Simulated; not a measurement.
# CaLaAg2: results and run times by method

The system is a crystal of composition CaLaAg2. A relaxation of cell and atoms at the r²SCAN level (4 atoms, 12×12×12 k mesh) needed 97 s, on 1 thread of an Arm Neoverse V1. Every run below took under five minutes.

Starting cell: 4 atoms, space group Fm-3m, edges of 5.307 Å, angles of 60°, 26.42 Å³ per atom. Relaxations of cell and atoms, run with an electronic-structure code. Settings: a 12×12×12 k mesh; no spin polarisation. Each one ran with 1 thread of an Arm Neoverse V1.

| Method | Basis | Relaxed volume (Å³/atom) | Gap (eV) | Wall time |
| --- | --- | --- | --- | --- |
| PBE | PAW, 420 eV | 26.85 | none | 66 s |
| r²SCAN | PAW, 500 eV | 26.33 | none | 97 s |

No ratio is drawn from the two times, since the runs differ in settings.

The r²SCAN run was launched with `dft run input.yaml --threads 1 --pin off --max-ram 2560MiB --backend cpu --events-out ev --progress --plain --runs-dir out`.

Each time is the wall time of a single run on a host shared with other jobs, which makes it rough. The times of the program are those of a development build of December 2026. The results hold for the settings shown, and need not be converged.
